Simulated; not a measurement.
NbCo2Al at 2 levels of theory: results, times and hardware

The system is a crystal of composition NbCo2Al. A relaxation of cell and atoms at the r²SCAN level (4 atoms, 14×14×14 k mesh) took 4.2 min, on 1 thread of an AMD EPYC 7R43 (Zen 3). Every run below took under five minutes.

Starting cell: 4 atoms, space group Fm-3m, edges of 4.206 Å, angles of 60°, 13.15 Å³ per atom. Relaxations of cell and atoms, run with an electronic-structure code. Further output: populations. Settings: a 14×14×14 k mesh; spin-polarised.

Method  Basis        Relaxed volume (Å³/atom)  Gap (eV)  Net moment (μB)  Wall time  Hardware
PBE     PAW, 420 eV  13.25                     none      2.00             1.8 min    1 thread, Arm Neoverse V1
r²SCAN  PAW, 500 eV  13.07                     none      2.00             4.2 min    1 thread, AMD EPYC 7R43 (Zen 3)

No ratio is drawn from the two times, since the runs differ in hardware and settings.

The r²SCAN run was launched with:
    dft run input.yaml --threads 1 --pin off --max-ram 2560MiB --backend cpu --events-out ev --progress --plain --runs-dir out

Each time is the wall time of a single run on a shared host, where other jobs can slow it. The program was a development build of December 2026, and later builds may differ in speed. With spin, its times can include a search for a lower state. Some runs may not have reached the lowest state. Results belong to these settings; their convergence is not shown here.
